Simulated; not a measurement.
# What r²SCAN and PBE0 cost for CClOSi

CClOSi (SMILES O=C=[Si+]Cl) has 4 atoms, and is taken here with a charge of +1 and with spin multiplicity 1. A run at the PBE0/def2-TZVPD level (166 basis functions) took 8.4 s, on 1 thread of an AMD EPYC (Zen 3).

Neighbour distances: Si–Cl 1.93 Å, Si–C 1.97 Å, C–O 1.12 Å. Single points, computed with an electronic-structure code. Each run used 1 thread of an Arm Neoverse V2.

| Method | Basis | Energy (hartree) | Wall time | Notes |
| --- | --- | --- | --- | --- |
| r²SCAN-D4 | def2-SVP (64 functions) | −862.25958 | 1.2 s | no search from other starts |
| HF | STO-3G (28 functions) | −851.21298 | 0.10 s |  |

No cost ratio is given, since the runs differ in settings.

Another geometry was used too. Neighbour distances: Si–Cl 2.14 Å, Si–C 1.90 Å, C–O 1.15 Å. Single point, computed with an electronic-structure code. Settings: def2-TZVPD (166 functions). PBE0 took 8.4 s on 1 thread of an AMD EPYC (Zen 3). Result: energy −862.37051 hartree.

The PBE0/def2-TZVPD run was launched with `dft run input.yaml --threads 1 --pin off --max-ram 2610MiB --events-out events.jsonl --progress --plain --runs-dir runs`.

Each time is the wall time of a single run on a host shared with other jobs, which makes it rough. The program was a development build of December 2026, and later builds may differ in speed. Unless noted, its times include a search for a lower state from other starts. The results hold for the settings shown, and need not be converged.
